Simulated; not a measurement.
# What LDA and r²SCAN cost for MnRu14

The system is a supercell of composition MnRu14. A run at the r²SCAN level (15 atoms, 4×4×2 k mesh) finished in 41 s, on 8 threads of an Intel Xeon 6975P-C (Granite Rapids). Every run below took under a minute.

Cell: 15 atoms, edges of 5.445, 5.445 and 8.574 Å, angles of 90°, 90° and 120°, 14.68 Å³ per atom. Single points with forces, run with an electronic-structure code. Settings: a 4×4×2 k mesh; spin-polarised. Each one ran with 8 threads of an Intel Xeon 6975P-C (Granite Rapids).
- LDA (plane waves to 420 eV with PAW (an earlier set)): 19 s; no gap, largest force 0.171 eV/Å, net moment 1.89 μB
- PBEsol (plane waves to 420 eV with PAW (an earlier set)): 18 s; no gap, largest force 0.112 eV/Å, net moment 2.02 μB
- r²SCAN (plane waves to 500 eV with PAW (an earlier set)): 41 s; no gap, largest force 0.304 eV/Å, net moment 2.16 μB

No ratio to LDA is drawn for r²SCAN, since the runs differ in settings.

The r²SCAN run was launched with `dft run input.yaml --threads 8 --pin off --max-ram 18841MiB --backend cpu --events-out ev --progress --plain --runs-dir out`.

Times are wall-clock times, each measured once on a shared host, where other jobs can slow it. The times of the program are those of a development build of December 2026. With spin, its times can include a search for a lower state. Some runs may not have reached the lowest state. The results hold for the settings shown, and need not be converged.
